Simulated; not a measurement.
# The cost of calculations on C6H9ClO6Si

C6H9ClO6Si has 23 atoms, and is taken here as neutral and with spin multiplicity 3, which need not be its ground state. A run at the PBE0-D4/def2-SVP level (249 basis functions) finished in 19 s, on 4 threads of an Arm Neoverse V2.

Neighbour distances include: Si–Cl 2.03 Å, Si–O 1.67 Å, C–O 1.20 to 1.37 Å, C–C 1.50 Å. Single points, computed with an electronic-structure code. Settings: def2-SVP (249 functions); unrestricted; no search from other starts. Each one ran with 4 threads of an Arm Neoverse V2.
- PBE-D4 (started from an earlier run): 25 s; energy −1433.33193 hartree
- r²SCAN-D4 (started from an earlier run): 21 s; energy −1434.00766 hartree
- PBE0-D4: 19 s; energy −1433.40501 hartree

No ratio to PBE-D4 is drawn for r²SCAN-D4 or PBE0-D4, because of different settings or a start from an earlier run.

The PBE0-D4 run was launched with `dft run in.yaml --threads 4 --pin off --events-out ev --progress --plain --max-ram 6963MiB`.

Times are wall-clock times, each measured once on a shared host, where other jobs can slow it. The times of the program are those of a development build of December 2026. The results hold for the settings shown, and need not be converged.
